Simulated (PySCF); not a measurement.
# GaH2BrCl: results and run times by method

GaH2BrCl (SMILES [Cl][GaH2-][Br]) has 5 atoms, and is taken here with a charge of −1 and with spin multiplicity 1. A run at the MP2/cc-pVTZ level (148 basis functions) needed 2.8 min in PySCF, on 1 thread of an Intel Xeon at 2.7 GHz.

Neighbour distances: Ga–Br 2.32 Å, Ga–Cl 2.14 Å, Ga–H 1.57 Å. Single points, run with PySCF 2.14.0. Hardware for each run: 1 thread of an Intel Xeon at 2.7 GHz.

| Method | Basis | Energy (hartree) | Correlation energy (hartree) | HOMO–LUMO gap (eV) | Wall time | Notes |
| --- | --- | --- | --- | --- | --- | --- |
| TPSS | 6-31G** (92 functions) | −4959.90377 | – | 6.05 | 60 s | also forces |
| HF | def2-SVP (92 functions) | −4955.78451 | – | 14.20 | 13 s | also forces |
| B3LYP | 6-31G* (93 functions) | −4960.08627 | – | 7.20 | 44 s | Cartesian functions; also forces |
| PBE0 | def2-SVP (92 functions) | −4959.17790 | – | 8.32 | 32 s | also forces |
| B2PLYP | pcseg-1 (82 functions) | −4959.03328 | – | – | 23 s | 23 frozen orbitals |
| MP2 | cc-pVTZ (148 functions) | −4957.20401 | −0.60100 | – | 2.8 min | 23 frozen orbitals; also forces |

At the same numerical settings on the same kind of machine, PBE0/def2-SVP took about 2.5 times as long as HF/def2-SVP. No ratio to HF/def2-SVP is drawn for B3LYP/6-31G*, B2PLYP/pcseg-1 or MP2/cc-pVTZ, since the runs differ in settings.

The MP2/cc-pVTZ run was launched with `OMP_NUM_THREADS=1 python run.py`.

Each time is the wall time of a single run on a shared host, where other jobs can slow it. The results hold for the settings shown, and need not be converged.
